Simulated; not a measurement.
# Li4S2: results and run times by method

Li4S2 has 6 atoms, and is taken here as neutral and with spin multiplicity 1. A run at the CCSD(T)/def2-TZVPP level (160 basis functions) took 20 s, on 4 threads of an Arm Neoverse V1, building on an earlier run. Every run below took under a minute.

Neighbour distances: Li–S 2.11 to 2.35 Å, Li–Li 2.54 to 2.55 Å. Single points, computed with an electronic-structure code. Settings: no search from other starts. Hardware for each run: 4 threads of an Arm Neoverse V1.

| Method | Basis | Energy (hartree) | Correlation energy (hartree) | HOMO–LUMO gap (eV) | Wall time | Notes |
| --- | --- | --- | --- | --- | --- | --- |
| LDA | def2-TZVP (130 functions) | −823.44692 | – | 1.75 | 0.71 s | started from an earlier run |
| revPBE-D4 | def2-TZVP (130 functions) | −826.57297 | – | 1.45 | 1.2 s | started from an earlier run |
| B97M-V | def2-TZVP (130 functions) | −826.62085 | – | 1.79 | 4.9 s | started from an earlier run |
| r²SCAN-D4 | def2-TZVP (130 functions) | −826.65237 | – | 2.32 | 2.7 s | started from an earlier run |
| HF | 6-31G (62 functions) | −825.02838 | – | 6.78 | 0.30 s |  |
| B3LYP-D4 | def2-TZVP (130 functions) | −826.79425 | – | 2.60 | 1.6 s | started from an earlier run |
| PBE0-D4 | def2-TZVP (130 functions) | −826.37156 | – | 3.10 | 1.3 s | started from an earlier run |
| ωB97M-V | def2-TZVP (130 functions) | −826.65508 | – | 5.79 | 5.5 s | started from an earlier run |
| B2PLYP | def2-TZVP (130 functions) | −826.44480 | – | – | 2.4 s | 10 frozen orbitals; started from an earlier run |
| MP2 | def2-TZVP (130 functions) | −825.62749 | −0.51110 | – | 0.75 s | 10 frozen orbitals; started from an earlier run |
| RPA@PBE | def2-TZVP (130 functions) | −825.98494 | −0.90234 | – | 2.2 s | 10 frozen orbitals; started from an earlier run |
| CCSD(T) | def2-TZVPP (160 functions) | −825.70924 | −0.59032 | – | 20 s | 10 frozen orbitals; started from an earlier run |

No ratio to LDA/def2-TZVP is drawn for the higher levels, because of different settings or a start from an earlier run.

The CCSD(T)/def2-TZVPP run was launched with `dft run in.yaml --threads 4 --pin off --events-out ev --progress --plain --max-ram 3916MiB`.

Times are wall-clock times, each measured once on a shared host, where other jobs can slow it. The times of the program are those of a development build of December 2026. The results hold for the settings shown, and need not be converged.
